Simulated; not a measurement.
# What PBE and r²SCAN cost for Cs2SbBr6

The system is a crystal of composition Cs2SbBr6. A run at the r²SCAN level (9 atoms, 3×3×3 k mesh) finished in 25 s, on 1 thread of an AMD EPYC 7R43 (Zen 3). Every run below took under five minutes.

Starting cell: 9 atoms, space group Fm-3m, edges of 7.763 Å, angles of 60°, 36.76 Å³ per atom. Relaxation of cell and atoms, computed with an electronic-structure code. Settings: plane waves to 420 eV with PAW; a 6×6×6 k mesh; no spin polarisation. PBE took 1.7 min on 1 thread of an Arm Neoverse V2. Result: relaxed volume 39.41 Å³/atom, no gap.

Another cell: 9 atoms, space group Fm-3m, edges of 7.566 Å, angles of 60°, 34.03 Å³ per atom. Single point with forces, stress and fields on a grid, computed with an electronic-structure code. Settings: plane waves to 500 eV with PAW; a 3×3×3 k mesh; no spin polarisation. r²SCAN took 25 s on 1 thread of an AMD EPYC 7R43 (Zen 3). Result: no gap, pressure 4.1 GPa, largest force 1.283 eV/Å.

The forces show that the atoms are well away from equilibrium.

The r²SCAN run was launched with `dft run input.yaml --threads 1 --pin off --max-ram 2560MiB --backend cpu --events-out ev --progress --plain --runs-dir out`.

Each time is the wall time of a single run on a shared host, where other jobs can slow it. The times of the program are those of a development build of December 2026. The results hold for the settings shown, and need not be converged.
